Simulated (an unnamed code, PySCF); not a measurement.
# The cost of calculations on C6H6FNO

C6H6FNO (SMILES COc1ncccc1F) has 15 atoms, and is taken here as neutral and with spin multiplicity 1. A run at the CCSD(T)/def2-SVP level (156 basis functions) needed 2.2 min in the unnamed code, on 2 threads of an Arm Neoverse V1.

Neighbour distances include: C–F 1.33 Å, C–O 1.33 to 1.41 Å, C–N 1.32 to 1.34 Å, C–C 1.38 to 1.41 Å. Single points, run with the unnamed code. Each one ran with 2 threads of an Arm Neoverse V1.
- MP2 (def2-TZVPP, 363 functions; 9 frozen orbitals): 30 s; energy −461.23720 hartree, correlation energy −1.62322 hartree
- CCSD(T) (def2-SVP, 156 functions; 9 frozen orbitals): 2.2 min; energy −460.47875 hartree, correlation energy −1.39740 hartree

No ratio is drawn from the two times, since the runs differ in settings.

Another geometry was used too. Neighbour distances include: C–F 1.35 Å, C–O 1.34 to 1.42 Å, C–N 1.32 to 1.33 Å, C–C 1.37 to 1.41 Å. NMR calculation, computed with PySCF 2.14.0 (with in-house routines). Settings: pcSseg-1 (183 functions); density fitting; PBE0. Result: mean C shielding 58.2 ppm, mean H shielding 25.81 ppm, HOMO–LUMO gap 6.07 eV.

Another geometry was used too. Neighbour distances include: C–F 1.35 Å, C–O 1.34 to 1.42 Å, C–N 1.32 to 1.33 Å, C–C 1.38 to 1.41 Å. Single point, run with the unnamed code. Settings: def2-SVP (156 functions); no search from other starts. r²SCAN-D4 took 4.2 s on 2 threads of an Arm Neoverse V1. Result: energy −461.46659 hartree, HOMO–LUMO gap 4.43 eV.

The CCSD(T)/def2-SVP run was launched with `dft run input.yaml --threads 2 --pin off --max-ram 5220MiB --events-out events.jsonl --progress --plain --runs-dir runs`.

Each time is the wall time of a single run on a shared host, where other jobs can slow it. The times of the unnamed code are those of a development build of December 2026. Unless noted, its times include a search for a lower state from other starts. Results belong to these settings; their convergence is not shown here.
